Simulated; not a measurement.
# The cost of calculations on Mo18CS35

The system is a supercell of composition Mo18CS35. A run at the HSE06 level (54 atoms, 1×1×1 shifted k mesh) took 3.2 min, on 8 threads of an Arm Neoverse V2, building on an earlier run. Every run below took under five minutes.

Cell: 54 atoms, edges of 9.367, 9.367 and 12.083 Å, angles of 90°, 90° and 120°, 17.00 Å³ per atom. Single points with forces, computed with an electronic-structure code. Settings: a 1×1×1 shifted k mesh; no spin polarisation. Each one ran with 8 threads of an Arm Neoverse V2.
- PBE (plane waves to 550 eV with PAW (an earlier set)): 17 s; gap 0.88 eV, largest force 0.034 eV/Å
- r²SCAN (plane waves to 500 eV with PAW (an earlier set)): 20 s; gap 0.97 eV, largest force 0.220 eV/Å
- HSE06 (plane waves to 420 eV with PAW (an earlier set); started from an earlier run; also populations and analysis of states): 3.2 min; largest force 0.648 eV/Å

No ratio to PBE is drawn for r²SCAN or HSE06, since the runs differ in settings. At one k point in this cell, the results of HSE06 may be off.

The HSE06 run was launched with `dft run input.yaml --threads 8 --pin off --max-ram 18841MiB --backend cpu --events-out ev --progress --plain --runs-dir out`.

Times are wall-clock times, each measured once on a host shared with other jobs, which makes it rough. The times of the program are those of a development build of December 2026. Gaps lie between the cell's highest filled and lowest empty level on the k mesh. The 1×1×1 mesh is coarse, and a denser one would cost more. Results belong to these settings; their convergence is not shown here.
